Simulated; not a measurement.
# AlSiNH2F2 at 2 levels of theory: results, times and hardware

AlSiNH2F2 (SMILES [F][Al]([F])[N]=[SiH2]) has 7 atoms, and is taken here as neutral and with spin multiplicity 1. A run at the r²SCAN-D4/def2-SVP level (88 basis functions) finished in 6.0 s, on 1 thread of an Intel Xeon at 2.5 GHz (Skylake/Cascade Lake). Every run below took under ten seconds.

Neighbour distances: Al–F 1.65 to 1.66 Å, Si–N 1.62 Å, Al–N 1.78 Å, Si–H 1.46 Å. Single points, computed with an electronic-structure code. Each run used 1 thread of an Intel Xeon at 2.5 GHz (Skylake/Cascade Lake).

| Method | Basis | Energy (hartree) | Wall time | Notes |
| --- | --- | --- | --- | --- |
| r²SCAN-D4 | def2-SVP (88 functions) | −787.17799 | 6.0 s | no search from other starts |
| HF | STO-3G (35 functions) | −775.62508 | 0.98 s |  |

No cost ratio is given, since the runs differ in settings.

The r²SCAN-D4/def2-SVP run was launched with `dft run input.yaml --threads 1 --pin off --max-ram 2610MiB --events-out events.jsonl --progress --plain --runs-dir runs`.

Each time is the wall time of a single run on a host shared with other jobs, which makes it rough. The times of the program are those of a development build of December 2026. Unless noted, its times include a search for a lower state from other starts. Results belong to these settings; their convergence is not shown here.
